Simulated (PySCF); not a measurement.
How long does PBE0 take for C6H9BO3?

C6H9BO3 (SMILES COB(OC)c1ccoc1) has 19 atoms, and is taken here as neutral and with spin multiplicity 1. An NMR calculation at the PBE0/pcSseg-1 level (215 basis functions) finished in 37 s in PySCF, on 1 thread of an Arm Neoverse V1.

Neighbour distances include: C–O 1.34 to 1.40 Å, B–O 1.36 Å, C–C 1.36 to 1.44 Å, B–C 1.56 Å. NMR calculation, computed with PySCF 2.14.0 (with in-house routines). Settings: pcSseg-1 (215 functions); density fitting; continuum solvent, tetrahydrofuran. PBE0 took 37 s on 1 thread of an Arm Neoverse V1. Result: mean C shielding 76.5 ppm, mean H shielding 26.15 ppm, HOMO–LUMO gap 6.57 eV.

Another geometry was used too. Neighbour distances include: C–O 1.35 to 1.40 Å, B–O 1.36 Å, C–C 1.36 to 1.44 Å, B–C 1.57 Å. Single point with fields on a grid, computed with PySCF 2.14.0 (with in-house routines). Settings: ma-def2-SVP (225 functions); density fitting. ωB97X-D3(BJ) took 30 s on 1 thread of an Arm Neoverse V1. Result: energy −484.47300 hartree, HOMO–LUMO gap 10.57 eV, dipole 1.85 D.

Each time is the wall time of a single run on a shared host, where other jobs can slow it. The results hold for the settings shown, and need not be converged.
